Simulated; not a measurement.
# The cost of calculations on LiB32N32

The system is a supercell of composition LiB32N32. A run at the HSE06 level (65 atoms, 1×1×1 shifted k mesh) finished in 1.7 min, on 7 threads of an Arm Neoverse V2. Every run below took under five minutes.

Cell: 65 atoms, edges of 7.212 Å, angles of 90°, 5.77 Å³ per atom. Single points with forces, populations and analysis of states, computed with an electronic-structure code. Settings: a 1×1×1 shifted k mesh; spin-polarised; symmetry off. Each run used 7 threads of an Arm Neoverse V2.
- r²SCAN (plane waves to 500 eV with PAW): 28 s; gap 0.28 eV, largest force 0.152 eV/Å, net moment 1.00 μB
- HSE06 (plane waves to 420 eV with PAW): 1.7 min; gap 0.72 eV, largest force 0.073 eV/Å, net moment 1.00 μB

No cost ratio is given, since the runs differ in settings. At one k point in this cell, the results of HSE06 may be off.

The HSE06 run was launched with `dft run in.yaml --threads 7 --pin off --max-ram 26600MiB --runs-dir r --events-out ev --progress --plain`.

Times are wall-clock times, each measured once on a host shared with other jobs, which makes it rough. The program was a development build of December 2026, and later builds may differ in speed. With spin, its times can include a search for a lower state. Gaps lie between the cell's highest filled and lowest empty level on the k mesh. The 1×1×1 mesh is coarse, and a denser one would cost more. Results belong to these settings; their convergence is not shown here.
